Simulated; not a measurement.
# The cost of calculations on W2H

W2H has 3 atoms, and is taken here with a charge of +1 and with spin multiplicity 3, which need not be its ground state. A run at the PBE0-D4/def2-TZVP level (86 basis functions) finished in 3.7 s, on 4 threads of an Arm Neoverse V1. Every run below took under ten seconds.

Neighbour distances: W–W 2.14 Å, W–H 1.72 Å. Single points, computed with an electronic-structure code. Settings: def2-TZVP (86 functions); unrestricted; no search from other starts; core potential. Hardware for each run: 4 threads of an Arm Neoverse V1.

| Method | Energy (hartree) | Wall time | Notes |
| --- | --- | --- | --- |
| PBE-D4 | −134.44884 | 1.8 s | started from an earlier run |
| r²SCAN-D4 | −134.42362 | 7.0 s | started from an earlier run |
| PBE0-D4 | −134.32506 | 3.7 s |  |

No ratio to PBE-D4 is drawn for r²SCAN-D4 or PBE0-D4, because of different settings or a start from an earlier run. ⟨S²⟩ of the unrestricted determinant reaches 2.72, against 2.00 for a pure spin state.

The PBE0-D4 run was launched with `dft run in.yaml --threads 4 --pin off --events-out ev --progress --plain --max-ram 3916MiB`.

Each time is the wall time of a single run on a shared host, where other jobs can slow it. The program was a development build of December 2026, and later builds may differ in speed. The results hold for the settings shown, and need not be converged.
